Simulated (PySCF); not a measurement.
# EuPH3 at 4 levels of theory: results, times and hardware

EuPH3 has 5 atoms, and is taken here with a charge of +3 and with spin multiplicity 1. A run at the ωB97X level (66 basis functions) finished in 2.1 s in PySCF, on 2 threads of an Arm Neoverse V2, building on an earlier run. Every run below took under ten seconds.

Neighbour distances: Eu–P 2.95 Å, P–H 1.43 Å. Single points with forces, computed with PySCF 2.14.0. Settings: Eu lcecp-1-SVP with ECP52, P def2-SVP, H def2-SVP (66 functions); density fitting; 6 f electrons in the core, outside the multiplicity; started from an earlier run. Each one ran with 2 threads of an Arm Neoverse V2.

| Method | Energy (hartree) | HOMO–LUMO gap (eV) | Wall time |
| --- | --- | --- | --- |
| BLYP | −376.99331 | 2.37 | 1.7 s |
| M06-L | −377.04975 | 3.22 | 2.6 s |
| HF | −376.03545 | 10.30 | 0.70 s |
| ωB97X | −377.02999 | 9.06 | 2.1 s |

No ratio to BLYP is drawn for M06-L or ωB97X, because of a start from an earlier run.

The ωB97X run was launched with `OMP_NUM_THREADS=2 python run.py`.

Times are wall-clock times, each measured once on a host shared with other jobs, which makes it rough. The results hold for the settings shown, and need not be converged.
